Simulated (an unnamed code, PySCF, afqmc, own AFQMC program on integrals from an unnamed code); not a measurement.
# What PBE and CCSDT(Q) cost for GaBr

GaBr has 2 atoms, and is taken here with a charge of +1 and with spin multiplicity 2. A run at the CCSDT(Q)/cc-pVTZ level (86 basis functions) took 88 s in the unnamed code, on 1 thread of an Arm Neoverse V1.

Neighbour distances: Ga–Br 2.25 Å. The geometry need not be a minimum. Single points, run with the unnamed code.

| Method | Basis | Energy (hartree) | Correlation energy (hartree) | Wall time | Hardware | Notes |
| --- | --- | --- | --- | --- | --- | --- |
| PBE | cc-pVTZ (86 functions) | −4498.13249 | – | 6.0 s | 1 thread, Arm Neoverse V1 | unrestricted |
| r²SCAN | cc-pVTZ (86 functions) | −4498.77942 | – | 18 s | 1 thread, Arm Neoverse V1 | unrestricted; also forces |
| HF | cc-pVTZ (86 functions) | −4495.51222 | – | 2.4 s | 1 thread, Arm Neoverse V1 | unrestricted |
| B3LYP | cc-pVTZ (86 functions) | −4498.88755 | – | 5.5 s | 1 thread, Arm Neoverse V1 | unrestricted |
| HSE06 | cc-pVTZ (86 functions) | −4498.26421 | – | 5.5 s | 1 thread, Arm Neoverse V1 | unrestricted |
| ωB97M-V | cc-pVTZ (86 functions) | −4498.56382 | – | 23 s | 1 thread, Arm Neoverse V1 | unrestricted; also forces |
| B2PLYP | cc-pVTZ (86 functions) | −4497.98387 | – | 12 s | 1 thread, Arm Neoverse V1 | 28 frozen orbitals; unrestricted |
| MP2 | STO-3G (36 functions) | −4445.50411 | −0.03264 | 5.5 s | 1 thread, Arm Neoverse V1 | 28 frozen orbitals; restricted open-shell; also forces |
| RPA@PBE | cc-pVTZ (86 functions) | −4495.80992 | −0.33568 | 9.0 s | 1 thread, Arm Neoverse V1 | 28 frozen orbitals; unrestricted |
| SC-NEVPT2(3,3) | cc-pVTZ (86 functions) | −4495.69663 | – | 15 s | 1 thread, Arm Neoverse V1 | frozen core; restricted open-shell |
| CCSD | cc-pVTZ (86 functions) | −4495.71492 | −0.20270 | 16 s | 1 thread, Arm Neoverse V1 | 28 frozen orbitals; unrestricted |
| CCSD(T) | cc-pVTZ (86 functions) | −4495.72397 | −0.21175 | 23 s | 1 thread, Arm Neoverse V1 | 28 frozen orbitals; unrestricted; also forces |
| CCSD(T) | def2-QZVPP (178 functions) | −4495.74894 | −0.23191 | 2.8 min | 1 thread, Arm Neoverse N1 | 28 frozen orbitals; unrestricted |
| CCSDT(Q) | cc-pVTZ (86 functions) | −4495.72530 | −0.21308 | 88 s | 1 thread, Arm Neoverse V1 | 28 frozen orbitals; unrestricted |

No ratio to PBE/cc-pVTZ is drawn for the higher levels, because of different hardware or settings or searches for a lower state. CCSDT(Q)/cc-pVTZ lies 1.33 millihartree below CCSD(T)/cc-pVTZ.

The geometry is the same as above. Single point, run with afqmc (an in-house AFQMC program). Settings: cc-pVDZ (54 functions); unrestricted; 9 correlated electrons; integrals made beforehand. AFQMC/HF (phaseless, with the HF trial state; statistical error 1.35 millihartree) result: energy −4495.52394 hartree.

Another geometry was used too. Neighbour distances: Ga–Br 2.40 Å. Single points, computed with PySCF 2.14.0. Settings: STO-3G (36 functions); unrestricted. Each run used 1 thread of an Arm Neoverse V1.

| Method | Energy (hartree) | Correlation energy (hartree) | Notes |
| --- | --- | --- | --- |
| r²SCAN | −4448.16899 | – |  |
| PBE0 | −4447.58919 | – |  |
| B2PLYP | −4447.39286 | – | 18 frozen orbitals |
| MP2 | −4445.33239 | −0.02767 | 18 frozen orbitals |

The CCSDT(Q)/cc-pVTZ run was launched with `dft run in.yaml --threads 1 --pin off --events-out ev --progress --plain --max-ram 2393MiB`.

Times are wall-clock times, each measured once on a shared host, where other jobs can slow it. The times of the unnamed code are those of a development build of December 2026. Unless noted, its times include a search for a lower state from other starts. Results belong to these settings; their convergence is not shown here.
